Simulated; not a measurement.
# GaSiN2H: results and run times by method

GaSiN2H (SMILES N=[Si]=[N][Ga]) has 5 atoms, and is taken here as neutral and with spin multiplicity 3, which need not be its ground state. A run at the PBE0/def2-TZVPD level (180 basis functions) took 81 s, on 1 thread of an Intel Xeon 6975P-C (Granite Rapids). Every run below took under five minutes.

Neighbour distances: Ga–N 1.86 Å, Si–N 1.58 Å, N–H 1.01 Å. Single point, run with an electronic-structure code. Settings: def2-TZVPD (180 functions); unrestricted. PBE0 took 81 s on 1 thread of an Intel Xeon 6975P-C (Granite Rapids). Result: energy −2323.87190 hartree.

Another geometry was used too. Neighbour distances: Ga–N 1.91 Å, Si–N 1.61 to 1.62 Å, N–H 1.01 Å. Single point, computed with an electronic-structure code. Settings: def2-SVP (83 functions); unrestricted; no search from other starts. r²SCAN-D4 took 2.8 s on 1 thread of an Intel Xeon 6975P-C (Granite Rapids). Result: energy −2323.79536 hartree.

The PBE0/def2-TZVPD run was launched with `dft run input.yaml --threads 1 --pin off --max-ram 2610MiB --events-out events.jsonl --progress --plain --runs-dir runs`.

Each time is the wall time of a single run on a host shared with other jobs, which makes it rough. The times of the program are those of a development build of December 2026. Unless noted, its times include a search for a lower state from other starts. The results hold for the settings shown, and need not be converged.
